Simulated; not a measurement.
# CH9OPSi3: results and run times by method

CH9OPSi3 (SMILES O=C[SiH2]P([SiH3])[SiH3]) has 15 atoms, and is taken here as neutral and with spin multiplicity 1. A run at the CCSD(T)/def2-SVP level (145 basis functions) took 20 s, on 4 threads of an Arm Neoverse V1. Every run below took under a minute.

Neighbour distances include: Si–P 2.26 to 2.29 Å, Si–C 1.95 Å, C–O 1.21 Å, Si–H 1.49 Å. Single points, computed with an electronic-structure code. Hardware for each run: 4 threads of an Arm Neoverse V1.

| Method | Basis | Energy (hartree) | Correlation energy (hartree) | Wall time | Notes |
| --- | --- | --- | --- | --- | --- |
| MP2 | def2-TZVPP (356 functions) | −1326.51051 | −0.91941 | 13 s | 22 frozen orbitals |
| CCSD(T) | def2-SVP (145 functions) | −1325.87177 | −0.84298 | 20 s | 22 frozen orbitals |

No ratio is drawn from the two times, since the runs differ in settings.

Another geometry was used too. Neighbour distances include: Si–P 2.21 to 2.25 Å, Si–C 1.92 Å, C–O 1.21 Å, Si–H 1.46 to 1.47 Å. Single point, computed with an electronic-structure code. Settings: def2-SVP (145 functions); no search from other starts. r²SCAN-D4 took 2.0 s on 4 threads of an Arm Neoverse V1. Result: energy −1327.92655 hartree.

The CCSD(T)/def2-SVP run was launched with `dft run input.yaml --threads 4 --pin off --max-ram 7830MiB --events-out events.jsonl --progress --plain --runs-dir runs`.

Times are wall-clock times, each measured once on a shared host, where other jobs can slow it. The program was a development build of December 2026, and later builds may differ in speed. Unless noted, its times include a search for a lower state from other starts. Results belong to these settings; their convergence is not shown here.
